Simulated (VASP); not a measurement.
# Ta2H4O7: results and run times by method

The system is a periodic cell of composition Ta2H4O7. A run at the r²SCAN level (26 atoms, 4×4×4 k mesh) needed 29 min in VASP, with 4 MPI ranks on an AMD EPYC 7R13 (Zen 3).

Cell: 26 atoms, space group Cc, edges of 7.481, 7.481 and 7.461 Å, angles of 118.9°, 118.9° and 89.7°, 11.75 Å³ per atom. Single points with forces, stress and field gradients, run with VASP 6.6.1. Settings: a 4×4×4 k mesh; no spin polarisation.

| Method | Basis | Gap (eV) | Pressure (GPa) | Largest force (eV/Å) | Wall time | Hardware |
| --- | --- | --- | --- | --- | --- | --- |
| PBE | PAW (H, O, Ta_pv), 520 eV | 3.02 | −0.3 | 0.111 | 2.2 min | 1 × NVIDIA H100 + 1 MPI rank, AMD EPYC 7R13 (Zen 3) |
| r²SCAN | PAW (H, O, Ta_pv), 580 eV | 3.43 | −4.4 | 0.405 | 29 min | 4 MPI ranks, AMD EPYC 7R13 (Zen 3) |

No ratio is drawn from the two times, since the runs differ in hardware and settings. The time of r²SCAN includes a first step with PBE, which took 9.9 min.

Each step of the r²SCAN run was launched with `mpirun -np 4 vasp_std > vasp.out`.

Times are wall-clock times, each measured once on a host shared with other jobs, which makes it rough. Other jobs may have used the GPU too. Gaps are read on the k mesh, which can miss the band edges. Results belong to these settings; their convergence is not shown here.
